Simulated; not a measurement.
# Zn2O2: results and run times by method

Zn2O2 has 4 atoms, and is taken here with a charge of +1 and with spin multiplicity 2. A run at the CCSD(T)/def2-SVP level (90 basis functions) took 13 s, on 4 threads of an Arm Neoverse V2, building on an earlier run.

Neighbour distances: Zn–O 2.05 Å, O–O 1.29 Å. Single points, computed with an electronic-structure code. Settings: unrestricted; no search from other starts; started from an earlier run. Hardware for each run: 4 threads of an Arm Neoverse V2.

| Method | Basis | Energy (hartree) | Correlation energy (hartree) | Wall time | Notes |
| --- | --- | --- | --- | --- | --- |
| PBE-D4 | def2-TZVP (158 functions) | −3708.22895 | – | 6.5 s | also forces |
| B97M-V | def2-TZVP (158 functions) | −3708.13052 | – | 31 s |  |
| r²SCAN-D4 | def2-TZVP (158 functions) | −3708.79050 | – | 6.5 s |  |
| PBE0-D4 | def2-TZVP (158 functions) | −3708.23739 | – | 7.5 s |  |
| r²SCAN0-D4 | def2-TZVP (158 functions) | −3708.68367 | – | 10 s |  |
| CCSD(T) | def2-SVP (90 functions) | −3705.26034 | −0.88912 | 13 s | 20 frozen orbitals |

No ratio to PBE-D4/def2-TZVP is drawn for the higher levels, since the runs differ in settings. ⟨S²⟩ of the unrestricted determinant reaches 1.76, against 0.75 for a pure spin state.

The CCSD(T)/def2-SVP run was launched with `dft run in.yaml --threads 4 --pin off --events-out ev --progress --plain --max-ram 3916MiB`.

Times are wall-clock times, each measured once on a host shared with other jobs, which makes it rough. The times of the program are those of a development build of December 2026. The results hold for the settings shown, and need not be converged.
